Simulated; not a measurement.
# How long does CCSD(T) take for Si3H7SF?

Si3H7SF (SMILES F[SiH2][SiH2][SiH2]S) has 12 atoms, and is taken here as neutral and with spin multiplicity 1. A run at the CCSD(T)/def2-SVP level (121 basis functions) took 20 s, on 2 threads of an Intel Xeon at 2.5 GHz (Skylake/Cascade Lake). Every run below took under a minute.

Neighbour distances include: Si–S 2.17 Å, Si–Si 2.34 to 2.35 Å, Si–F 1.63 Å, S–H 1.35 Å. Single points, computed with an electronic-structure code. Each one ran with 2 threads of an Intel Xeon at 2.5 GHz (Skylake/Cascade Lake).
- MP2 (def2-TZVPP, 297 functions; 21 frozen orbitals): 23 s; energy −1368.82078 hartree, correlation energy −0.80100 hartree
- CCSD(T) (def2-SVP, 121 functions; 21 frozen orbitals): 20 s; energy −1368.14214 hartree, correlation energy −0.70432 hartree

No cost ratio is given, since the runs differ in settings.

Another geometry was used too. Neighbour distances include: Si–S 2.16 Å, Si–Si 2.32 Å, Si–F 1.61 Å, S–H 1.32 Å. Single point, computed with an electronic-structure code. Settings: def2-SVP (121 functions); no search from other starts. r²SCAN-D4 took 9.1 s on 2 threads of an Intel Xeon at 2.5 GHz (Skylake/Cascade Lake). Result: energy −1370.16115 hartree, HOMO–LUMO gap 4.73 eV.

The CCSD(T)/def2-SVP run was launched with `dft run input.yaml --threads 2 --pin off --max-ram 5220MiB --events-out events.jsonl --progress --plain --runs-dir runs`.

Times are wall-clock times, each measured once on a host shared with other jobs, which makes it rough. The program was a development build of December 2026, and later builds may differ in speed. Unless noted, its times include a search for a lower state from other starts. The results hold for the settings shown, and need not be converged.
